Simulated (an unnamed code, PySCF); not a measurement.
# What r²SCAN and CCSD(T) cost for C2H8GeSi2

C2H8GeSi2 (SMILES C#[C][GeH2][SiH2][SiH3]) has 13 atoms, and is taken here as neutral and with spin multiplicity 1. A run at the CCSD(T)/def2-SVP level (136 basis functions) finished in 44 s in the unnamed code, on 2 threads of an Intel Xeon at 2.5 GHz (Skylake/Cascade Lake).

Neighbour distances include: Ge–Si 2.40 Å, Ge–C 1.91 Å, Si–Si 2.35 Å, C–C 1.22 Å. Single points, computed with the unnamed code. Each one ran with 2 threads of an Intel Xeon at 2.5 GHz (Skylake/Cascade Lake).

| Method | Basis | Energy (hartree) | Correlation energy (hartree) | Wall time | Notes |
| --- | --- | --- | --- | --- | --- |
| MP2 | def2-TZVPP (306 functions) | −2734.42536 | −0.81449 | 33 s | 21 frozen orbitals |
| CCSD(T) | def2-SVP (136 functions) | −2733.82469 | −0.77143 | 44 s | 21 frozen orbitals |

No cost ratio is given, since the runs differ in settings.

Another geometry was used too. Neighbour distances include: Ge–Si 2.22 Å, Ge–C 2.01 Å, Si–Si 2.38 Å, C–C 1.31 Å. TDDFT calculation with polarisability, run with PySCF 2.14.0 (with in-house routines). Settings: def2-SVPD (190 functions); density fitting; ωB97X-D (5 singlets and 2 triplets). Result: lowest singlet excitation 4.77 eV, HOMO–LUMO gap 9.66 eV.

Another geometry was used too. Neighbour distances include: Ge–Si 2.35 Å, Ge–C 1.90 Å, Si–Si 2.32 Å, C–C 1.20 Å. Single point, run with the unnamed code. Settings: def2-SVP (136 functions); no search from other starts. r²SCAN-D4 took 1.3 s on 4 threads of an AMD EPYC 7R43 (Zen 3). Result: energy −2736.31933 hartree.

The CCSD(T)/def2-SVP run was launched with `dft run input.yaml --threads 2 --pin off --max-ram 5220MiB --events-out events.jsonl --progress --plain --runs-dir runs`.

Each time is the wall time of a single run on a shared host, where other jobs can slow it. The unnamed code was a development build of December 2026, and later builds may differ in speed. Unless noted, its times include a search for a lower state from other starts. The results hold for the settings shown, and need not be converged.
